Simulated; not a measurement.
# How long does r²SCAN take for MgSe?

The system is a crystal of composition MgSe. A relaxation of cell and atoms at the r²SCAN+rVV10 level (4 atoms, 6×6×4 k mesh) finished in 33 s, on 2 threads of an AMD EPYC 7R13 (Zen 3). Every run below took under a minute.

Starting cell: 4 atoms, space group P6_3mc, edges of 4.221, 4.221 and 6.781 Å, angles of 90°, 90° and 120°, 26.16 Å³ per atom. Relaxation of cell and atoms, run with an electronic-structure code. Settings: plane waves to 500 eV with PAW; a 6×6×4 k mesh; no spin polarisation. r²SCAN+rVV10 took 33 s on 2 threads of an AMD EPYC 7R13 (Zen 3). Result: relaxed volume 26.04 Å³/atom, gap 3.32 eV.

Starting cell: 4 atoms, space group Cmc2_1, edges of 4.196, 4.196 and 6.854 Å, angles of 90°, 90° and 119.4°, 26.30 Å³ per atom. Relaxation of cell and atoms, run with an electronic-structure code. Settings: plane waves to 420 eV with PAW; a 6×6×4 k mesh; no spin polarisation. PBEsol took 15 s on 2 threads of an AMD EPYC 7R13 (Zen 3). Result: relaxed volume 26.16 Å³/atom, gap 2.52 eV.

The r²SCAN+rVV10 run was launched with `dft run input.yaml --threads 2 --pin off --max-ram 29491MiB --backend cpu --events-out ev --progress --plain --runs-dir out`.

Times are wall-clock times, each measured once on a host shared with other jobs, which makes it rough. The program was a development build of December 2026, and later builds may differ in speed. Gaps are read on the k mesh, which can miss the band edges. The results hold for the settings shown, and need not be converged.
